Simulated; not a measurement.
# What PBE and CCSDT(Q) cost for GeP2

GeP2 has 3 atoms, and is taken here with a charge of +1 and with spin multiplicity 4, which need not be its ground state. A run at the CCSDT(Q)/cc-pVTZ level (111 basis functions) took 56 s, on one NVIDIA H100 GPU and 2 threads of an AMD EPYC 7R13 (Zen 3). Every run below took under five minutes.

Neighbour distances: Ge–P 2.18 Å, P–P 1.95 Å. Single points, computed with an electronic-structure code. Settings: unrestricted.

| Method | Basis | Energy (hartree) | Correlation energy (hartree) | Wall time | Hardware | Notes |
| --- | --- | --- | --- | --- | --- | --- |
| PBE | cc-pVTZ (111 functions) | −2758.75611 | – | 3.8 s | 1 × NVIDIA H100 + 2 threads, AMD EPYC 7R13 (Zen 3) |  |
| B97M-V | cc-pVTZ (111 functions) | −2758.81156 | – | 15 s | 1 × NVIDIA H100 + 2 threads, AMD EPYC 7R13 (Zen 3) |  |
| r²SCAN | cc-pVTZ (111 functions) | −2759.31495 | – | 6.0 s | 1 × NVIDIA H100 + 2 threads, AMD EPYC 7R13 (Zen 3) | also forces |
| HF | cc-pVTZ (111 functions) | −2756.56582 | – | 19 s | 1 thread, AMD EPYC 7R13 (Zen 3) |  |
| B3LYP | cc-pVTZ (111 functions) | −2759.45443 | – | 4.5 s | 1 × NVIDIA H100 + 2 threads, AMD EPYC 7R13 (Zen 3) |  |
| PBE0 | cc-pVTZ (111 functions) | −2758.85540 | – | 3.6 s | 1 × NVIDIA H100 + 2 threads, AMD EPYC 7R13 (Zen 3) | also forces |
| ωB97M-V | cc-pVTZ (111 functions) | −2759.21662 | – | 7.0 s | 1 × NVIDIA H100 + 2 threads, AMD EPYC 7R13 (Zen 3) | also forces |
| B2PLYP | cc-pVTZ (111 functions) | −2758.71673 | – | 24 s | 1 × NVIDIA H100 + 2 threads, AMD EPYC 7R13 (Zen 3) | 24 frozen orbitals |
| MP2 | STO-3G (36 functions) | −2725.35986 | −0.05994 | 0.30 s | 1 thread, Arm Neoverse V1 | 24 frozen orbitals; no search from other starts |
| RPA@PBE | cc-pVTZ (111 functions) | −2757.07951 | −0.56624 | 19 s | 1 × NVIDIA H100 + 2 threads, AMD EPYC 7R13 (Zen 3) | 24 frozen orbitals |
| CCSD(T) | cc-pVDZ (63 functions) | −2756.75064 | −0.28481 | 61 s | 1 thread, Arm Neoverse V1 | 24 frozen orbitals; also forces |
| CCSDT | 6-31G (55 functions) | −2756.20378 | −0.15307 | 57 s | 1 thread, Arm Neoverse V1 | 24 frozen orbitals; density fitting |
| CCSDT(Q) | cc-pVTZ (111 functions) | −2756.92202 | −0.35620 | 56 s | 1 × NVIDIA H100 + 2 threads, AMD EPYC 7R13 (Zen 3) | 24 frozen orbitals |

No ratio to PBE/cc-pVTZ is drawn for the higher levels, because of different hardware or settings or searches for a lower state. ⟨S²⟩ of the unrestricted determinant reaches 4.58, against 3.75 for a pure spin state. The T1 diagnostic reaches 0.093, so coupled cluster is less dependable here than usual.

The CCSDT(Q)/cc-pVTZ run was launched with `dft run in.yaml --threads 2 --pin off --events-out ev --progress --plain --max-ram 24576MiB --backend cuda --devices 0, --max-vram 18GiB`.

Times are wall-clock times, each measured once on a host shared with other jobs, which makes it rough. Other jobs may have used the GPU too. The program was a development build of December 2026, and later builds may differ in speed. Unless noted, its times include a search for a lower state from other starts. Results belong to these settings; their convergence is not shown here.
